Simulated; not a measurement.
# TiH3S3Cl: results and run times by method

TiH3S3Cl has 8 atoms, and is taken here with a charge of −1 and with spin multiplicity 2. A run at the PBE0/def2-TZVPD level (259 basis functions) finished in 45 s, on 2 threads of an Intel Xeon Platinum 8488C (Sapphire Rapids). Every run below took under a minute.

Neighbour distances: Ti–Cl 2.17 Å, Ti–S 2.27 Å, S–H 1.35 Å. Single point, run with an electronic-structure code. Settings: def2-mTZVP (130 functions); unrestricted. LC-ωPBE took 30 s on 4 threads of an Arm Neoverse V2. Result: energy −2505.66631 hartree.

Another geometry was used too. Neighbour distances: Ti–Cl 2.16 Å, Ti–S 2.27 Å, S–H 1.35 Å. Single point, computed with an electronic-structure code. Settings: def2-TZVPD (259 functions); unrestricted; no search from other starts. PBE0 took 45 s on 2 threads of an Intel Xeon Platinum 8488C (Sapphire Rapids). Result: energy −2505.59456 hartree.

The PBE0/def2-TZVPD run was launched with `dft run input.yaml --threads 2 --pin off --max-ram 5220MiB --events-out events.jsonl --progress --plain --runs-dir runs`.

Each time is the wall time of a single run on a shared host, where other jobs can slow it. The program was a development build of December 2026, and later builds may differ in speed. Unless noted, its times include a search for a lower state from other starts. Results belong to these settings; their convergence is not shown here.
